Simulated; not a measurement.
Timings for CaPb3S4: PBE and r²SCAN

The system is a crystal of composition CaPb3S4. A run at the r²SCAN level (8 atoms, 6×6×6 k mesh) needed 25 s, on 2 threads of an Arm Neoverse V2.

Cell: 8 atoms, space group I4/mmm, edges of 7.244 Å, angles of 131.8°, 131.8° and 70.6°, 25.89 Å³ per atom. Single points with forces, stress and bands on a path, computed with an electronic-structure code. Settings: a 6×6×6 k mesh; no spin polarisation. Each run used 2 threads of an Arm Neoverse V2.

Method  Basis        Gap (eV)  Pressure (GPa)  Largest force (eV/Å)  Wall time
PBE     PAW, 420 eV  0.69      0.8             0.016                 10 s
r²SCAN  PAW, 500 eV  0.94      0.0             0.000                 25 s

No cost ratio is given, since the runs differ in settings.

The r²SCAN run was launched with:
    dft run input.yaml --threads 2 --pin off --max-ram 3686MiB --backend cpu --events-out ev --progress --plain --runs-dir out

Times are wall-clock times, each measured once on a shared host, where other jobs can slow it. The program was a development build of December 2026, and later builds may differ in speed. Gaps are read on the k mesh, which can miss the band edges. The results hold for the settings shown, and need not be converged.
